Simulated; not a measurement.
# Timings for HfTe2: PBE, RPA@PBE and more

HfTe2 has 3 atoms, and is taken here as neutral and with spin multiplicity 5, which need not be its ground state. A run at the RPA@PBE/def2-TZVP level (140 basis functions) needed 5.5 s, on 4 threads of an Arm Neoverse V2, building on an earlier run. Every run below took under a minute.

Neighbour distances: Hf–Te 2.75 Å, Te–Te 3.41 Å. Single points, run with an electronic-structure code. Settings: def2-TZVP (140 functions); unrestricted; no search from other starts; core potential; started from an earlier run. Each one ran with 4 threads of an Arm Neoverse V2.

| Method | Energy (hartree) | Correlation energy (hartree) | Wall time | Notes |
| --- | --- | --- | --- | --- |
| PBE-D4 | −584.04340 | – | 3.7 s |  |
| revPBE-D4 | −584.18133 | – | 3.6 s |  |
| r²SCAN-D4 | −584.26177 | – | 19 s |  |
| B3LYP-D4 | −584.22249 | – | 8.0 s |  |
| LC-ωPBE | −584.07755 | – | 10 s |  |
| PBE0-D4 | −584.03780 | – | 9.0 s |  |
| MP2 | −582.59838 | −1.11275 | 4.9 s | 8 frozen orbitals |
| RPA@PBE | −582.92471 | −1.50881 | 5.5 s | 8 frozen orbitals |

No ratio to PBE-D4 is drawn for the higher levels, because of a start from an earlier run.

The RPA@PBE run was launched with `dft run in.yaml --threads 4 --pin off --events-out ev --progress --plain --max-ram 3916MiB`.

Each time is the wall time of a single run on a shared host, where other jobs can slow it. The times of the program are those of a development build of December 2026. Results belong to these settings; their convergence is not shown here.
